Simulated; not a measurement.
# Cu9InAl2: results and run times by method

The system is a crystal of composition Cu9InAl2. A relaxation of cell and atoms at the r²SCAN level (12 atoms, 10×10×10 k mesh) took 17 min, on 2 threads of an Intel Xeon 6975P-C (Granite Rapids).

Starting cell: 12 atoms, space group Immm, edges of 4.151, 5.870 and 7.189 Å, angles of 114.1°, 106.8° and 90°, 12.64 Å³ per atom. Relaxation of cell and atoms, computed with an electronic-structure code. Settings: plane waves to 500 eV with PAW; a 10×10×10 k mesh; no spin polarisation. r²SCAN took 17 min on 2 threads of an Intel Xeon 6975P-C (Granite Rapids). Result: relaxed volume 12.66 Å³/atom, no gap.

Starting cell: 12 atoms, space group Immm, edges of 4.137, 5.851 and 7.166 Å, angles of 114.1°, 106.8° and 90°, 12.52 Å³ per atom. Relaxation of cell and atoms, computed with an electronic-structure code. Settings: plane waves to 420 eV with PAW; a 10×10×10 k mesh; no spin polarisation. PBEsol took 16 min on 2 threads of an AMD EPYC 9R45 (Zen 5). Result: relaxed volume 12.51 Å³/atom, no gap.

The r²SCAN run was launched with `dft run input.yaml --threads 2 --pin off --max-ram 5120MiB --backend cpu --events-out ev --progress --plain --runs-dir out`.

Each time is the wall time of a single run on a shared host, where other jobs can slow it. The times of the program are those of a development build of December 2026. The results hold for the settings shown, and need not be converged.
